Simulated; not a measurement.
# The cost of calculations on CHBLiOS

CHBLiOS has 6 atoms, and is taken here with a charge of +1 and with spin multiplicity 1. A run at the CCSD(T)/def2-TZVPP level (168 basis functions) needed 33 s, on 2 threads of an Arm Neoverse V2. Every run below took under a minute.

Neighbour distances include: S–O 1.74 Å, C–S 1.73 Å, Li–S 2.42 Å, C–O 1.39 Å. Single points, computed with an electronic-structure code. Settings: def2-TZVPP (168 functions). Hardware for each run: 2 threads of an Arm Neoverse V2.

| Method | Energy (hartree) | Correlation energy (hartree) | HOMO–LUMO gap (eV) | Wall time | Notes |
| --- | --- | --- | --- | --- | --- |
| PBE-D4 | −543.85902 | – | – | 1.8 s |  |
| r²SCAN-D4 | −544.10082 | – | – | 3.8 s |  |
| B3LYP-D4 | −544.23981 | – | – | 2.4 s |  |
| PBE0-D4 | −543.88943 | – | 3.96 | 2.3 s |  |
| ωB97M-V | −544.13940 | – | – | 9.0 s |  |
| CCSD(T) | −543.43548 | −0.73457 | – | 33 s | 8 frozen orbitals |

With matching settings and hardware, r²SCAN-D4 took about 2.1 times as long as PBE-D4, ωB97M-V about 5.0 times and CCSD(T) about 18 times.

The CCSD(T) run was launched with `dft run in.yaml --threads 2 --pin off --events-out ev --progress --plain --max-ram 4352MiB`.

Each time is the wall time of a single run on a shared host, where other jobs can slow it. The times of the program are those of a development build of December 2026. Unless noted, its times include a search for a lower state from other starts. Results belong to these settings; their convergence is not shown here.
